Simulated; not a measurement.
# What HF and r²SCAN cost for C2H7O3

C2H7O3 (SMILES C[OH+]C(O)O) has 12 atoms, and is taken here with a charge of +1 and with spin multiplicity 1. A run at the r²SCAN-D4/def2-SVP level (105 basis functions) took 1.7 s, on 2 threads of an Arm Neoverse V1.

Neighbour distances: C–O 1.32 to 1.56 Å, O–H 0.97 to 0.98 Å, C–H 1.09 to 1.10 Å. Single points, run with an electronic-structure code. Each run used 2 threads of an Arm Neoverse V1.
- r²SCAN-D4 (def2-SVP, 105 functions; no search from other starts): 1.7 s; energy −305.40773 hartree
- HF (STO-3G, 32 functions): 0.14 s; energy −300.20309 hartree

No ratio is drawn from the two times, since the runs differ in settings.

The r²SCAN-D4/def2-SVP run was launched with `dft run input.yaml --threads 2 --pin off --max-ram 4350MiB --events-out events.jsonl --progress --plain --runs-dir runs`.

Times are wall-clock times, each measured once on a host shared with other jobs, which makes it rough. The times of the program are those of a development build of December 2026. Unless noted, its times include a search for a lower state from other starts. Results belong to these settings; their convergence is not shown here.
